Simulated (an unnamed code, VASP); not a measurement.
# SiC: results and run times by method

The system is a crystal of composition SiC. A relaxation of cell and atoms at the r²SCAN+rVV10 level (4 atoms, 12×12×12 k mesh) took 29 s in the unnamed code, on 2 threads of an AMD EPYC 7R13 (Zen 3).

Starting cell: 4 atoms, space group I4/mmm, edges of 5.154 Å, angles of 148.3°, 148.3° and 45.5°, 9.43 Å³ per atom. Relaxation of cell and atoms, computed with the unnamed code. Further output: fields on a grid. Settings: plane waves to 500 eV with PAW; a 12×12×12 k mesh; no spin polarisation. r²SCAN+rVV10 took 29 s on 2 threads of an AMD EPYC 7R13 (Zen 3). Result: relaxed volume 9.47 Å³/atom, no gap.

Starting cell: 4 atoms, space group P1, edges of 2.920, 2.883 and 4.881 Å, angles of 75.8°, 73.8° and 60.4°, 8.50 Å³ per atom. Relaxation of cell and atoms, run with VASP 6.6.1. Settings: plane waves to 600 eV with PAW (C, Si); an 8×8×6 k mesh; no spin polarisation; PBE with 1 MPI rank on an Intel Xeon 6975P-C (Granite Rapids). Result: relaxed volume 8.36 Å³/atom, no gap.

The r²SCAN+rVV10 run was launched with `dft run input.yaml --threads 2 --pin off --max-ram 20275MiB --backend cpu --events-out ev --progress --plain --runs-dir out`.

Times are wall-clock times, each measured once on a shared host, where other jobs can slow it. The unnamed code was a development build of December 2026, and later builds may differ in speed. Results belong to these settings; their convergence is not shown here.
